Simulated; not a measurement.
# URu2Si2 at 4 levels of theory: results, times and hardware

The system is a crystal of composition URu2Si2. A run at the B3LYP level (5 atoms, 5×5×5 k mesh) needed 9.5 min, on 2 threads of an Arm Neoverse N1.

Cell: 5 atoms, space group I4/mmm, edges of 5.606 Å, angles of 136.6°, 136.6° and 63°, 16.40 Å³ per atom. Single points with forces and stress, computed with an electronic-structure code. Settings: spin-polarised.
- LDA (all-electron LAPW; 9×9×9 mesh; also bands on a path): 1.8 min on 4 threads of an AMD EPYC 7R43 (Zen 3); no gap, pressure −8.4 GPa, largest force 0.240 eV/Å, net moment 1.49 μB
- PBEsol (all-electron LAPW; 9×9×9 mesh; also bands on a path): 1.8 min on 4 threads of an AMD EPYC 7R43 (Zen 3); no gap, pressure −4.4 GPa, largest force 0.382 eV/Å, net moment 1.64 μB
- r²SCAN (all-electron LAPW; 9×9×9 mesh; also bands on a path): 3.5 min on 4 threads of an AMD EPYC 7R43 (Zen 3); no gap, pressure 1.9 GPa, largest force 0.040 eV/Å, net moment 2.32 μB
- B3LYP (plane waves to 420 eV with PAW; 5×5×5 mesh): 9.5 min on 2 threads of an Arm Neoverse N1; no gap, pressure 7.1 GPa, largest force 0.381 eV/Å, net moment 2.34 μB

No ratio to LDA is drawn for r²SCAN or B3LYP, because of different hardware or settings or possibly different states.

Starting cell: 5 atoms, space group I4/mmm, edges of 5.626 Å, angles of 136.9°, 136.9° and 62.6°, 16.44 Å³ per atom. Relaxation of cell and atoms, run with an electronic-structure code. Further output: DOS, Bader charges, populations and fields on a grid. Settings: plane waves to 500 eV with PAW; a 6×6×6 k mesh; spin-polarised; symmetry off; started from an earlier run. r²SCAN took 14 min on 2 threads of an Arm Neoverse V1. Result: relaxed volume 16.57 Å³/atom, no gap, net moment 2.33 μB.

The B3LYP run was launched with `dft run input.yaml --threads 2 --pin off --max-ram 5632MiB --backend cpu --events-out ev --progress --plain --runs-dir out`.

Each time is the wall time of a single run on a shared host, where other jobs can slow it. The times of the program are those of a development build of December 2026. With spin, its times can include a search for a lower state. Some runs may not have reached the lowest state. The results hold for the settings shown, and need not be converged.
